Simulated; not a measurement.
# How long does CCSD(T) take for C2H2BFO?

C2H2BFO has 7 atoms, and is taken here as neutral and with spin multiplicity 1. A run at the CCSD(T)/def2-TZVPP level (183 basis functions) needed 71 s, on 2 threads of an Arm Neoverse V1. Every run below took under five minutes.

Neighbour distances include: B–F 1.30 Å, C–O 1.42 Å, B–O 1.41 Å, C–C 1.33 Å. Single points, computed with an electronic-structure code. Hardware for each run: 2 threads of an Arm Neoverse V1.

| Method | Basis | Energy (hartree) | Correlation energy (hartree) | HOMO–LUMO gap (eV) | Dipole (D) | Wall time | Notes |
| --- | --- | --- | --- | --- | --- | --- | --- |
| LDA | def2-TZVPP (183 functions) | −275.32933 | – | 3.57 | – | 1.1 s |  |
| BLYP-D4 | def2-TZVPP (183 functions) | −277.43257 | – | 3.65 | – | 2.1 s |  |
| B97M-V | def2-TZVPP (183 functions) | −277.43885 | – | 4.28 | – | 9.0 s |  |
| r²SCAN-D4 | def2-TZVPP (183 functions) | −277.34191 | – | 4.16 | 1.99 | 4.8 s | also forces |
| CAM-B3LYP-D4 | def2-TZVPP (183 functions) | −277.37994 | – | 8.53 | – | 3.1 s |  |
| HSE06-D4 | def2-TZVPP (183 functions) | −277.16788 | – | 5.21 | – | 2.8 s |  |
| PBE0-D4 | def2-TZVPP (183 functions) | −277.18120 | – | 6.00 | – | 2.6 s |  |
| PBE-QIDH | def2-TZVPP (183 functions) | −277.13713 | – | – | – | 5.0 s | 5 frozen orbitals |
| MP2 | def2-QZVPP (345 functions) | −276.99674 | −0.94393 | – | – | 16 s | 5 frozen orbitals |
| RPA@PBE | def2-TZVPP (183 functions) | −277.33981 | −1.35435 | – | – | 4.5 s | 5 frozen orbitals |
| CCSD(T) | def2-TZVPP (183 functions) | −276.96629 | −0.92581 | – | – | 71 s | 5 frozen orbitals |

With matching settings and hardware, PBE-QIDH/def2-TZVPP took about 4.3 times as long as LDA/def2-TZVPP, RPA@PBE/def2-TZVPP about 3.9 times and CCSD(T)/def2-TZVPP about 61 times. No ratio to LDA/def2-TZVPP is drawn for r²SCAN-D4/def2-TZVPP or MP2/def2-QZVPP, since the runs differ in settings.

The CCSD(T)/def2-TZVPP run was launched with `dft run in.yaml --threads 2 --pin off --events-out ev --progress --plain --max-ram 4352MiB`.

Each time is the wall time of a single run on a host shared with other jobs, which makes it rough. The times of the program are those of a development build of December 2026. Unless noted, its times include a search for a lower state from other starts. Results belong to these settings; their convergence is not shown here.
